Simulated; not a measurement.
Timings for B7H7: PBE, PBE-QIDH and more

B7H7 has 14 atoms, and is taken here as neutral and with spin multiplicity 3, which need not be its ground state. A run at the PBE-QIDH/def2-TZVPD level (322 basis functions) took 29 s, on 4 threads of an Arm Neoverse V1, building on an earlier run. Every run below took under a minute.

Neighbour distances: B–B 1.62 to 1.87 Å, B–H 1.20 to 1.21 Å. Single points, computed with an electronic-structure code. Settings: def2-TZVPD (322 functions); unrestricted; no search from other starts. Hardware for each run: 4 threads of an Arm Neoverse V1.

Method    Energy (hartree)  Wall time  Notes
PBE-D4    −177.82898        25 s       started from an earlier run
PBE0-D4   −177.87354        39 s
PBE-QIDH  −177.81598        29 s       7 frozen orbitals; started from an earlier run

No ratio to PBE-D4 is drawn for PBE0-D4 or PBE-QIDH, because of different settings or a start from an earlier run.

The PBE-QIDH run was launched with:
    dft run in.yaml --threads 4 --pin off --events-out ev --progress --plain --max-ram 4787MiB

Each time is the wall time of a single run on a host shared with other jobs, which makes it rough. The times of the program are those of a development build of December 2026. The results hold for the settings shown, and need not be converged.
